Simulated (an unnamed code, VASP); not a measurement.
# How long does r²SCAN take for Rb2SnF4?

The system is a crystal of composition Rb2SnF4. A relaxation of cell and atoms at the r²SCAN+rVV10 level (7 atoms, 4×4×6 k mesh) finished in 5.7 min in the unnamed code, on 4 threads of an Intel Xeon at 2.5 GHz (Skylake/Cascade Lake).

Starting cell: 7 atoms, space group C2/m, edges of 7.289, 7.289 and 3.885 Å, angles of 102.4°, 102.4° and 55.2°, 23.48 Å³ per atom. Relaxation of cell and atoms, computed with the unnamed code. Settings: plane waves to 500 eV with PAW; a 4×4×6 k mesh; no spin polarisation. r²SCAN+rVV10 took 5.7 min on 4 threads of an Intel Xeon at 2.5 GHz (Skylake/Cascade Lake). Result: relaxed volume 19.37 Å³/atom, gap 1.21 eV.

The cell is the same as at the start above. Single point with forces and stress, run with VASP 6.6.1. Settings: plane waves to 600 eV with PAW (F, Rb_sv, Sn_d); a 4×4×4 k mesh; no spin polarisation. PBEsol result: gap 0.47 eV, pressure 0.0 GPa, largest force 0.023 eV/Å.

The r²SCAN+rVV10 run was launched with `dft run input.yaml --threads 4 --pin off --max-ram 4608MiB --backend cpu --events-out ev --progress --plain --runs-dir out`.

Each time is the wall time of a single run on a host shared with other jobs, which makes it rough. The times of the unnamed code are those of a development build of December 2026. Gaps are read on the k mesh, which can miss the band edges. The results hold for the settings shown, and need not be converged.
